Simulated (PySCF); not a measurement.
# C12H17NO2 at 3 levels of theory: results, times and hardware

C12H17NO2 (SMILES CC(C)CCNC(=O)c1ccccc1O) has 32 atoms, and is taken here as neutral and with spin multiplicity 1. An NMR calculation at the B3LYP/pcSseg-1 level (340 basis functions) took 5.0 min in PySCF, on 1 thread of an Intel Xeon Platinum 8259CL (Cascade Lake).

Neighbour distances include: C–O 1.24 to 1.33 Å, C–N 1.35 to 1.44 Å, C–C 1.38 to 1.53 Å, O–H 0.99 Å. NMR calculations, run with PySCF 2.14.0 (with in-house routines). Settings: pcSseg-1 (340 functions); density fitting. Each one ran with 1 thread of an Intel Xeon Platinum 8259CL (Cascade Lake).
- PBE: 8.3 min; mean C shielding 89.2 ppm, mean H shielding 27.73 ppm, HOMO–LUMO gap 3.47 eV
- B3LYP: 5.0 min; mean C shielding 86.3 ppm, mean H shielding 27.94 ppm, HOMO–LUMO gap 4.95 eV
- PBE0: 4.9 min; mean C shielding 92.4 ppm, mean H shielding 27.80 ppm, HOMO–LUMO gap 5.33 eV

No ratio to PBE is drawn for B3LYP or PBE0, because of possibly different loads on the hosts. A busy host probably lengthened the runs of PBE, B3LYP and PBE0.

Times are wall-clock times, each measured once on a host shared with other jobs, which makes it rough. The results hold for the settings shown, and need not be converged.
